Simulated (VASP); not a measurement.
# What PBEsol and PBE0 cost for AlSi14C16

The system is a supercell of composition AlSi14C16 with a charge of +1 per cell. A run at the PBE0 level (31 atoms, 2×2×2 shifted k mesh) needed 12 min in VASP, on one NVIDIA H100 GPU and 4 MPI ranks on an AMD EPYC 7R13 (Zen 3).

Cell: 31 atoms, edges of 6.156, 5.331 and 10.076 Å, angles of 90°, 10.67 Å³ per atom. Single points with forces and stress, run with VASP 6.6.1. Settings: plane waves to 520 eV with PAW (Al, C, Si); a 2×2×2 shifted k mesh; no spin polarisation.

| Method | Largest force (eV/Å) | Wall time | Hardware | Notes |
| --- | --- | --- | --- | --- |
| PBEsol | 2.917 | 2.4 min | 1 MPI rank, AMD EPYC (Zen 5) |  |
| PBE0 | 2.979 | 12 min | 1 × NVIDIA H100 + 4 MPI ranks, AMD EPYC 7R13 (Zen 3) | PRECFOCK = Fast |

No ratio is drawn from the two times, since the runs differ in hardware and settings. The forces show that the atoms are well away from equilibrium. The time of PBE0 includes a first step with PBE, which took 2.1 min.

Each step of the PBE0 run was launched with `mpirun -np 4 vasp_std > vasp.out`.

Times are wall-clock times, each measured once on a host shared with other jobs, which makes it rough. Other jobs may have used the GPU too. The results hold for the settings shown, and need not be converged.
